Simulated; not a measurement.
The cost of calculations on B2Sb2

B2Sb2 has 4 atoms, and is taken here as neutral and with spin multiplicity 1. A run at the CCSD(T)/def2-TZVPP level (162 basis functions) needed 57 s, on 4 threads of an Arm Neoverse V2, building on an earlier run. Every run below took under a minute.

Neighbour distances: B–Sb 2.18 Å, B–B 1.72 Å. Single points, run with an electronic-structure code. Settings: no search from other starts; core potential; started from an earlier run. Each one ran with 4 threads of an Arm Neoverse V2.

Method     Basis                       Energy (hartree)  Correlation energy (hartree)  HOMO–LUMO gap (eV)  Wall time  Notes
PBE-D4     def2-TZVP (162 functions)   −530.04581        –                             –                   1.4 s      also forces
r²SCAN-D4  def2-TZVP (162 functions)   −530.27006        –                             0.03                3.0 s
HSE06-D4   def2-TZVP (162 functions)   −530.05191        –                             0.58                2.0 s
PBE0-D4    def2-TZVP (162 functions)   −530.05802        –                             1.32                1.8 s
B2PLYP     def2-TZVP (162 functions)   −529.65164        –                             –                   3.1 s      10 frozen orbitals
CCSD(T)    def2-TZVPP (162 functions)  −528.67558        −0.92817                      –                   57 s       10 frozen orbitals

No ratio to PBE-D4/def2-TZVP is drawn for the higher levels, since the runs differ in settings.

The CCSD(T)/def2-TZVPP run was launched with:
    dft run in.yaml --threads 4 --pin off --events-out ev --progress --plain --max-ram 4787MiB

Each time is the wall time of a single run on a shared host, where other jobs can slow it. The times of the program are those of a development build of December 2026. The results hold for the settings shown, and need not be converged.
